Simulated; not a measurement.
# Timings for C2H3S2: PBE, CCSD(T) and more

C2H3S2 has 7 atoms, and is taken here with a charge of −1 and with spin multiplicity 1. A run at the CCSD(T)/def2-TZVPPD level (227 basis functions) took 2.3 min, on 2 threads of an Arm Neoverse V1. Every run below took under five minutes.

Neighbour distances: C–S 1.58 Å, C–C 1.28 Å, S–H 1.34 Å, C–H 1.08 to 1.17 Å. No bond of normal length joins C2H2S and HS, which come within 2.04 Å. Single points, run with an electronic-structure code. Settings: def2-TZVPPD (227 functions). Each run used 2 threads of an Arm Neoverse V1.

| Method | Energy (hartree) | Correlation energy (hartree) | HOMO–LUMO gap (eV) | Wall time | Notes |
| --- | --- | --- | --- | --- | --- |
| PBE-D4 | −874.02919 | – | – | 3.5 s |  |
| r²SCAN-D4 | −874.36210 | – | – | 7.5 s |  |
| B3LYP-D4 | −874.51137 | – | – | 4.8 s |  |
| PBE0-D4 | −874.08498 | – | 3.33 | 4.8 s |  |
| ωB97M-V | −874.37089 | – | – | 16 s |  |
| CCSD(T) | −873.33328 | −0.77090 | – | 2.3 min | 12 frozen orbitals |

With matching settings and hardware, r²SCAN-D4 took about 2.2 times as long as PBE-D4, ωB97M-V about 4.5 times and CCSD(T) about 40 times.

The CCSD(T) run was launched with `dft run in.yaml --threads 2 --pin off --events-out ev --progress --plain --max-ram 4352MiB`.

Times are wall-clock times, each measured once on a shared host, where other jobs can slow it. The program was a development build of December 2026, and later builds may differ in speed. Unless noted, its times include a search for a lower state from other starts. The results hold for the settings shown, and need not be converged.
